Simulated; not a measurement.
# The cost of calculations on Zr2C

The system is a crystal of composition Zr2C. A run at the r²SCAN level (3 atoms, 12×12×8 k mesh) needed 14 s, on 1 thread of an Intel Xeon Platinum 8375C (Ice Lake). Every run below took under a minute.

Cell: 3 atoms, space group P-3m1, edges of 3.328, 3.328 and 5.449 Å, angles of 90°, 90° and 120°, 17.42 Å³ per atom. Single points with forces and stress, computed with an electronic-structure code. Settings: a 12×12×8 k mesh; no spin polarisation. Each one ran with 1 thread of an Intel Xeon Platinum 8375C (Ice Lake).
- PBE (plane waves to 420 eV with PAW; also bands on a path, DOS, Bader charges, populations and fields on a grid): 43 s; no gap, pressure 0.0 GPa, largest force 0.000 eV/Å
- r²SCAN (plane waves to 500 eV with PAW): 14 s; no gap, pressure 0.4 GPa, largest force 0.005 eV/Å

No ratio is drawn from the two times, since the runs differ in settings.

The r²SCAN run was launched with `dft run input.yaml --threads 1 --pin off --max-ram 2560MiB --backend cpu --events-out ev --progress --plain --runs-dir out`.

Each time is the wall time of a single run on a shared host, where other jobs can slow it. The program was a development build of December 2026, and later builds may differ in speed. The results hold for the settings shown, and need not be converged.
